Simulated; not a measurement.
# Mg5Zn at 2 levels of theory: results, times and hardware

The system is a crystal of composition Mg5Zn. A relaxation of cell and atoms at the r²SCAN level (6 atoms, 12×12×8 k mesh) needed 3.5 min, on 1 thread of a virtual AMD Turin (Zen 5). Every run below took under five minutes.

Starting cell: 6 atoms, space group P-62m, edges of 5.350, 5.350 and 4.973 Å, angles of 90°, 90° and 120°, 20.55 Å³ per atom. Relaxations of cell and atoms, run with an electronic-structure code. Settings: a 12×12×8 k mesh; no spin polarisation.

| Method | Basis | Relaxed volume (Å³/atom) | Gap (eV) | Wall time | Hardware | Notes |
| --- | --- | --- | --- | --- | --- | --- |
| PBE | PAW, 420 eV | 21.19 | none | 71 s | 1 thread, Intel Xeon 6975P-C (Granite Rapids) |  |
| r²SCAN | PAW, 500 eV | 20.66 | none | 3.5 min | 1 thread, virtual AMD Turin (Zen 5) | also fields on a grid |

No ratio is drawn from the two times, since the runs differ in hardware and settings.

The r²SCAN run was launched with `dft run input.yaml --threads 1 --pin off --max-ram 3072MiB --backend cpu --events-out ev --progress --plain --runs-dir out`.

Each time is the wall time of a single run on a shared host, where other jobs can slow it. The program was a development build of December 2026, and later builds may differ in speed. The results hold for the settings shown, and need not be converged.
